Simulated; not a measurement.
# How long does r²SCAN take for CH7GaMgSi?

CH7GaMgSi has 11 atoms, and is taken here as neutral and with spin multiplicity 1. A run at the r²SCAN-D4/def2-SVP level (117 basis functions) took 3.3 s, on 2 threads of an Arm Neoverse V1.

Neighbour distances include: Mg–Ga 2.71 Å, Mg–Si 2.56 Å, Si–C 1.92 Å, Si–H 1.51 Å. No bond of normal length joins CH5GaMgSi, H and H, which come within 1.98 Å. Single points, computed with an electronic-structure code. Each one ran with 2 threads of an Arm Neoverse V1.
- r²SCAN-D4 (def2-SVP, 117 functions; no search from other starts): 3.3 s; energy −2456.06250 hartree
- HF (STO-3G, 48 functions): 1.4 s; energy −2424.78113 hartree

No ratio is drawn from the two times, since the runs differ in settings.

The r²SCAN-D4/def2-SVP run was launched with `dft run input.yaml --threads 2 --pin off --max-ram 4350MiB --events-out events.jsonl --progress --plain --runs-dir runs`.

Each time is the wall time of a single run on a shared host, where other jobs can slow it. The program was a development build of December 2026, and later builds may differ in speed. Unless noted, its times include a search for a lower state from other starts. The results hold for the settings shown, and need not be converged.
